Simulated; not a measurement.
# What PBE and PBE0 cost for FeSO3

FeSO3 has 5 atoms, and is taken here with a charge of −1 and with spin multiplicity 2. A run at the PBE0-D4/def2-TZVPD level (214 basis functions) needed 19 s, on 4 threads of an Arm Neoverse V1, building on an earlier run.

Neighbour distances: Fe–S 2.01 Å, Fe–O 1.57 Å. Single points, run with an electronic-structure code. Settings: def2-TZVPD (214 functions); unrestricted; no search from other starts; started from an earlier run. Each one ran with 4 threads of an Arm Neoverse V1.
- PBE-D4: 13 s; energy −1887.17016 hartree
- r²SCAN-D4: 72 s; energy −1887.60474 hartree
- PBE0-D4: 19 s; energy −1887.06033 hartree

No ratio to PBE-D4 is drawn for r²SCAN-D4 or PBE0-D4, because of a start from an earlier run. ⟨S²⟩ of the unrestricted determinant reaches 1.58, against 0.75 for a pure spin state.

The PBE0-D4 run was launched with `dft run in.yaml --threads 4 --pin off --events-out ev --progress --plain --max-ram 3916MiB`.

Times are wall-clock times, each measured once on a host shared with other jobs, which makes it rough. The program was a development build of December 2026, and later builds may differ in speed. The results hold for the settings shown, and need not be converged.
